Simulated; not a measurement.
Fe3NiS4 at 2 levels of theory: results, times and hardware

The system is a crystal of composition Fe3NiS4. A run at the r²SCAN level (8 atoms, 8×8×4 k mesh) took 8.2 min, on 1 thread of an Intel Xeon 6975P-C (Granite Rapids). Every run below took under ten minutes.

Cell: 8 atoms, space group P-4m2, edges of 3.621, 3.621 and 11.490 Å, angles of 90°, 18.84 Å³ per atom. Single points with forces, stress and populations, computed with an electronic-structure code. Settings: spin-polarised. Hardware for each run: 1 thread of an Intel Xeon 6975P-C (Granite Rapids).

Method  Basis        k mesh  Gap (eV)  Pressure (GPa)  Largest force (eV/Å)  Net moment (μB)  Wall time
PBE     PAW, 420 eV  6×6×2   none      0.1             0.031                 1.11             53 s
r²SCAN  PAW, 500 eV  8×8×4   none      4.7             –                     1.88             8.2 min

No cost ratio is given, since the runs differ in settings.

The r²SCAN run was launched with:
    dft run input.yaml --threads 1 --pin off --max-ram 2560MiB --backend cpu --events-out ev --progress --plain --runs-dir out

Each time is the wall time of a single run on a host shared with other jobs, which makes it rough. The times of the program are those of a development build of December 2026. With spin, its times can include a search for a lower state. Some runs may not have reached the lowest state. The results hold for the settings shown, and need not be converged.
